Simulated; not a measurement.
# C4H9Al: results and run times by method

C4H9Al (SMILES CC=C[CH2][AlH2]) has 14 atoms, and is taken here as neutral and with spin multiplicity 1. A run at the r²SCAN-D4/def2-SVP level (119 basis functions) needed 1.4 s, on 2 threads of an Intel Xeon Platinum 8488C (Sapphire Rapids). Every run below took under ten seconds.

Neighbour distances: Al–C 2.02 Å, C–C 1.34 to 1.49 Å, Al–H 1.55 Å, C–H 1.08 to 1.11 Å. Single points, run with an electronic-structure code. Hardware for each run: 2 threads of an Intel Xeon Platinum 8488C (Sapphire Rapids).

| Method | Basis | Energy (hartree) | Wall time | Notes |
| --- | --- | --- | --- | --- |
| r²SCAN-D4 | def2-SVP (119 functions) | −399.90151 | 1.4 s | no search from other starts |
| HF | STO-3G (38 functions) | −393.82219 | 0.18 s |  |

No ratio is drawn from the two times, since the runs differ in settings.

The r²SCAN-D4/def2-SVP run was launched with `dft run input.yaml --threads 2 --pin off --max-ram 4350MiB --events-out events.jsonl --progress --plain --runs-dir runs`.

Each time is the wall time of a single run on a host shared with other jobs, which makes it rough. The times of the program are those of a development build of December 2026. Unless noted, its times include a search for a lower state from other starts. Results belong to these settings; their convergence is not shown here.
